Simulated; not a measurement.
# Timings for RbTe: PBEsol and r²SCAN

The system is a crystal of composition RbTe. A relaxation of cell and atoms at the r²SCAN+rVV10 level (8 atoms, 2×6×4 k mesh) needed 2.5 min, on 4 threads of an Arm Neoverse V2. Every run below took under five minutes.

Starting cell: 8 atoms, space group Pnma, edges of 13.504, 4.097 and 5.884 Å, angles of 90°, 40.69 Å³ per atom. Relaxation of cell and atoms, run with an electronic-structure code. Further output: fields on a grid. Settings: plane waves to 500 eV with PAW; a 2×6×4 k mesh; no spin polarisation. r²SCAN+rVV10 took 2.5 min on 4 threads of an Arm Neoverse V2. Result: relaxed volume 41.46 Å³/atom, no gap.

Starting cell: 8 atoms, space group P1, edges of 13.547, 4.088 and 5.882 Å, angles of 88.9°, 91.2° and 89.4°, 40.70 Å³ per atom. Relaxation of cell and atoms, computed with an electronic-structure code. Settings: plane waves to 420 eV with PAW; a 2×4×4 k mesh; no spin polarisation. PBEsol took 4.2 min on 4 threads of an Arm Neoverse V2. Result: relaxed volume 42.72 Å³/atom, gap 0.49 eV.

The r²SCAN+rVV10 run was launched with `dft run input.yaml --threads 4 --pin off --max-ram 4608MiB --backend cpu --events-out ev --progress --plain --runs-dir out`.

Times are wall-clock times, each measured once on a shared host, where other jobs can slow it. The program was a development build of December 2026, and later builds may differ in speed. Gaps are read on the k mesh, which can miss the band edges. The results hold for the settings shown, and need not be converged.
